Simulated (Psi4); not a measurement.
# How long does MP3 take for InH5S?

InH5S has 7 atoms, and is taken here with a charge of −1 and with spin multiplicity 2. A run at the MP3/def2-SVPD level (99 basis functions) needed 41 s in Psi4, on 1 thread of an Intel Xeon Platinum 8375C (Ice Lake). Every run below took under five minutes.

Neighbour distances: In–S 2.71 Å, In–H 1.69 to 1.70 Å, S–H 1.33 Å. Single points, run with Psi4 1.11. Settings: def2-SVPD (99 functions); unrestricted; core potential. Each run used 1 thread of an Intel Xeon Platinum 8375C (Ice Lake).

| Method | Energy (hartree) | Correlation energy (hartree) | Wall time | Notes |
| --- | --- | --- | --- | --- |
| ωB97X-V | −591.05076 | – | 3.4 min |  |
| DSD-PBEP86 | −590.34983 | – | 54 s | 9 frozen orbitals; density fitting for correlation |
| MP3 | −589.76451 | −0.32789 | 41 s | 9 frozen orbitals |

No ratio to ωB97X-V is drawn for DSD-PBEP86 or MP3, since the runs differ in settings. The highest filled level lies above zero in at least one run, where the extra charge is then held only by the finite basis. A busy host probably lengthened the run of MP3.

The MP3 run was launched with `python calc.py`.

Each time is the wall time of a single run on a host shared with other jobs, which makes it rough. Results belong to these settings; their convergence is not shown here.
